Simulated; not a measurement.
# C10: results and run times by method

C10 has 10 atoms, and is taken here with a charge of −1 and with spin multiplicity 2. A run at the B2PLYP/def2-TZVPPD level needed 3.7 min, on 8 threads of an Intel Xeon at 2.5 GHz (Skylake/Cascade Lake). Every run below took under five minutes.

Neighbour distances: C–C 1.25 to 1.32 Å. Single points, computed with an electronic-structure code. Settings: def2-TZVPPD; unrestricted. Hardware for each run: 8 threads of an Intel Xeon at 2.5 GHz (Skylake/Cascade Lake).

| Method | Energy (hartree) | Wall time | Notes |
| --- | --- | --- | --- |
| LDA | −377.39749 | 58 s |  |
| PBE-D4 | −380.42426 | 72 s |  |
| r²SCAN-D4 | −380.66291 | 95 s |  |
| B3LYP-D4 | −380.90119 | 42 s |  |
| PBE0-D4 | −380.39992 | 51 s |  |
| ωB97M-V | −380.72670 | 90 s |  |
| B2PLYP | −380.55295 | 3.7 min | 10 frozen orbitals |

No ratio to PBE-D4 is drawn for the higher levels, because of searches for a lower state.

The B2PLYP run was launched with `dft run input.yaml --threads 8 --pin off --max-ram 22528MiB --backend cpu --events-out ev --progress --plain --runs-dir out`.

Each time is the wall time of a single run on a shared host, where other jobs can slow it. The program was a development build of December 2026, and later builds may differ in speed. Unless noted, its times include a search for a lower state from other starts. Results belong to these settings; their convergence is not shown here.
